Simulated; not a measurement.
# The cost of calculations on C3H4BrFO

C3H4BrFO (SMILES FCOC=CBr) has 10 atoms, and is taken here as neutral and with spin multiplicity 1. A run at the CCSD(T)/def2-SVP level (122 basis functions) took 33 s, on 2 threads of an Arm Neoverse V1. Every run below took under a minute.

Neighbour distances include: C–Br 1.88 Å, C–F 1.38 Å, C–O 1.36 to 1.39 Å, C–C 1.35 Å. Single points, run with an electronic-structure code. Hardware for each run: 2 threads of an Arm Neoverse V1.

| Method | Basis | Energy (hartree) | Correlation energy (hartree) | Wall time | Notes |
| --- | --- | --- | --- | --- | --- |
| MP2 | def2-TZVPP (259 functions) | −2863.97217 | −1.24526 | 11 s | 14 frozen orbitals |
| CCSD(T) | def2-SVP (122 functions) | −2863.12216 | −1.05959 | 33 s | 14 frozen orbitals |

No ratio is drawn from the two times, since the runs differ in settings.

Another geometry was used too. Neighbour distances include: C–Br 1.88 Å, C–F 1.37 Å, C–O 1.37 Å, C–C 1.32 Å. Single point, computed with an electronic-structure code. Settings: def2-SVP (122 functions); no search from other starts. r²SCAN-D4 took 2.2 s on 2 threads of an Arm Neoverse V1. Result: energy −2865.21635 hartree.

The CCSD(T)/def2-SVP run was launched with `dft run input.yaml --threads 2 --pin off --max-ram 4350MiB --events-out events.jsonl --progress --plain --runs-dir runs`.

Each time is the wall time of a single run on a host shared with other jobs, which makes it rough. The program was a development build of December 2026, and later builds may differ in speed. Unless noted, its times include a search for a lower state from other starts. The results hold for the settings shown, and need not be converged.
